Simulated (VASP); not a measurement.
# Timings for Li4Mo: PBE and r²SCAN

The system is a crystal of composition Li4Mo. A run at the r²SCAN level (5 atoms, 12×12×8 k mesh) finished in 91 min in VASP, with 1 MPI rank on an Intel Xeon.

Cell: 5 atoms, space group P6mm, edges of 5.496, 5.496 and 5.352 Å, angles of 90°, 90° and 120°, 28.00 Å³ per atom. Single points with forces, stress and populations, run with VASP 6.6.1. Settings: a 12×12×8 k mesh; spin-polarised. Each one ran with 1 MPI rank on an Intel Xeon.
- PBE (plane waves to 750 eV with PAW (Li_sv, Mo_sv); also fields on a grid): 16 min; no gap, pressure −0.1 GPa, largest force 0.002 eV/Å, net moment 3.97 μB
- r²SCAN (plane waves to 830 eV with PAW (Li_sv, Mo_sv)): 91 min; no gap, pressure 0.7 GPa, largest force 0.179 eV/Å, net moment 4.28 μB

No cost ratio is given, since the runs differ in settings. The time of r²SCAN includes a first step with PBE, which took 22 min.

Each step of the r²SCAN run was launched with `mpirun -np 1 vasp_std > vasp.out`.

Each time is the wall time of a single run on a host shared with other jobs, which makes it rough. The results hold for the settings shown, and need not be converged.
